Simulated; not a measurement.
# How long does r²SCAN take for Ru4Al?

The system is a crystal of composition Ru4Al. A run at the r²SCAN level (10 atoms, 8×8×6 k mesh) took 3.5 min, on 1 thread of an Arm Neoverse V2. Every run below took under ten minutes.

Cell: 10 atoms, space group P2_1/m, edges of 4.734, 4.332 and 7.170 Å, angles of 90°, 109° and 90°, 13.90 Å³ per atom. Single points with forces and stress, computed with an electronic-structure code. Settings: an 8×8×6 k mesh; no spin polarisation. Each run used 1 thread of an Arm Neoverse V2.
- PBE (plane waves to 420 eV with PAW; also bands on a path, DOS, Bader charges, populations and fields on a grid): 6.8 min; no gap, pressure 0.0 GPa, largest force 0.007 eV/Å
- r²SCAN (plane waves to 500 eV with PAW): 3.5 min; no gap, pressure −5.4 GPa, largest force 0.077 eV/Å

No ratio is drawn from the two times, since the runs differ in settings.

The r²SCAN run was launched with `dft run input.yaml --threads 1 --pin off --max-ram 2560MiB --backend cpu --events-out ev --progress --plain --runs-dir out`.

Times are wall-clock times, each measured once on a host shared with other jobs, which makes it rough. The program was a development build of December 2026, and later builds may differ in speed. The results hold for the settings shown, and need not be converged.
